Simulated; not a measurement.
# Cd12I23Br: results and run times by method

The system is a supercell of composition Cd12I23Br. A run at the r²SCAN level (36 atoms, 3×3×1 k mesh) took 3.0 min, on 4 threads of an Arm Neoverse V2. Every run below took under ten minutes.

Starting cell: 36 atoms, edges of 8.577, 8.577 and 21.847 Å, angles of 90°, 90° and 120°, 38.67 Å³ per atom. Relaxation of the atoms, run with an electronic-structure code. Further output: populations, fields on a grid and field gradients. Settings: plane waves to 420 eV with PAW; a 3×3×1 k mesh; no spin polarisation. PBE took 5.1 min on 4 threads of an Arm Neoverse V1. Result: gap 2.26 eV.

Cell: 36 atoms, edges of 8.577, 8.577 and 21.847 Å, angles of 90°, 90° and 120°, 38.67 Å³ per atom. Its atoms' positions may differ from those above. Single point with forces, stress, populations, fields on a grid and field gradients, run with an electronic-structure code. Settings: plane waves to 500 eV with PAW; a 3×3×1 k mesh; no spin polarisation. r²SCAN took 3.0 min on 4 threads of an Arm Neoverse V2. Result: gap 2.69 eV, pressure −0.4 GPa, largest force 0.097 eV/Å.

The r²SCAN run was launched with `dft run input.yaml --threads 4 --pin off --max-ram 8192MiB --backend cpu --events-out ev --progress --plain --runs-dir out`.

Times are wall-clock times, each measured once on a shared host, where other jobs can slow it. The program was a development build of December 2026, and later builds may differ in speed. Gaps lie between the cell's highest filled and lowest empty level on the k mesh. Results belong to these settings; their convergence is not shown here.
